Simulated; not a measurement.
# How long does HSE06 take for ZrSi40H23O8Cl3?

The system is a slab of composition ZrSi40H23O8Cl3. A run at the HSE06-D3(BJ) level (75 atoms, 1×1×1 k mesh) needed 38 s, on one NVIDIA H100 GPU and 4 threads of an AMD EPYC 7R13 (Zen 3). Every run below took under a minute.

Cell: 75 atoms, edges of 10.862, 10.862 and 24.070 Å, angles of 90°. Single points, run with an electronic-structure code. Settings: a 1×1×1 k mesh; no spin polarisation. Hardware for each run: one NVIDIA H100 GPU and 4 threads of an AMD EPYC 7R13 (Zen 3).

| Method | Basis | Gap (eV) | Largest force (eV/Å) | Wall time | Notes |
| --- | --- | --- | --- | --- | --- |
| PBE | PAW, 420 eV | 1.33 | 0.350 | 16 s | also forces |
| r²SCAN | PAW, 500 eV | 1.58 | 0.498 | 15 s | also forces |
| HSE06-D3(BJ) | PAW, 420 eV | 2.07 | – | 38 s |  |

No ratio to PBE is drawn for r²SCAN or HSE06-D3(BJ), since the runs differ in settings. From PBE to HSE06-D3(BJ) the gap goes from 1.33 to 2.07 eV.

Times are wall-clock times, each measured once on a host shared with other jobs, which makes it rough. Other jobs may have used the GPU too. The times of the program are those of a development build of December 2026. Gaps lie between the cell's highest filled and lowest empty level on the k mesh. The results hold for the settings shown, and need not be converged.
